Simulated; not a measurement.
# B25P25: results and run times by method

The system is a slab of composition B25P25. A run at the HSE06 level (50 atoms, 1×1×1 k mesh) took 3.6 min, on 7 threads of an Arm Neoverse V2. Every run below took under five minutes.

Cell: 50 atoms, edges of 16.000, 16.000 and 15.000 Å, angles of 90°, 90° and 120°. Single points with forces, populations and analysis of states, run with an electronic-structure code. Settings: a 1×1×1 k mesh; no spin polarisation. Each one ran with 7 threads of an Arm Neoverse V2.
- PBEsol (plane waves to 420 eV with PAW; also stress): 16 s; gap 1.88 eV
- r²SCAN (plane waves to 500 eV with PAW): 33 s; gap 2.10 eV
- HSE06 (plane waves to 420 eV with PAW): 3.6 min; gap 2.43 eV

No ratio to PBEsol is drawn for r²SCAN or HSE06, since the runs differ in settings. From PBEsol to HSE06 the gap goes from 1.88 to 2.43 eV.

The HSE06 run was launched with `dft run in.yaml --threads 7 --pin off --max-ram 13300MiB --runs-dir r --events-out ev --progress --plain`.

Each time is the wall time of a single run on a shared host, where other jobs can slow it. The times of the program are those of a development build of December 2026. Gaps lie between the cell's highest filled and lowest empty level on the k mesh. Results belong to these settings; their convergence is not shown here.
